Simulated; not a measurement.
# CH7CuSi2 at 2 levels of theory: results, times and hardware

CH7CuSi2 has 11 atoms, and is taken here as neutral and with spin multiplicity 1. A run at the r²SCAN-D4/def2-SVP level (116 basis functions) needed 3.3 s, on 2 threads of an Arm Neoverse V1. Every run below took under ten seconds.

Neighbour distances: Si–C 1.79 to 1.82 Å, Cu–H 1.56 to 1.57 Å, Si–H 1.45 to 1.46 Å, C–H 1.09 Å. No bond of normal length joins CH5Si2 and CuH2, which come within 2.32 Å. Single points, run with an electronic-structure code. Hardware for each run: 2 threads of an Arm Neoverse V1.
- r²SCAN-D4 (def2-SVP, 116 functions; no search from other starts): 3.3 s; energy −2261.14357 hartree
- HF (STO-3G, 48 functions): 1.7 s; energy −2232.72071 hartree

No cost ratio is given, since the runs differ in settings.

The r²SCAN-D4/def2-SVP run was launched with `dft run input.yaml --threads 2 --pin off --max-ram 4350MiB --events-out events.jsonl --progress --plain --runs-dir runs`.

Each time is the wall time of a single run on a shared host, where other jobs can slow it. The program was a development build of December 2026, and later builds may differ in speed. Unless noted, its times include a search for a lower state from other starts. The results hold for the settings shown, and need not be converged.
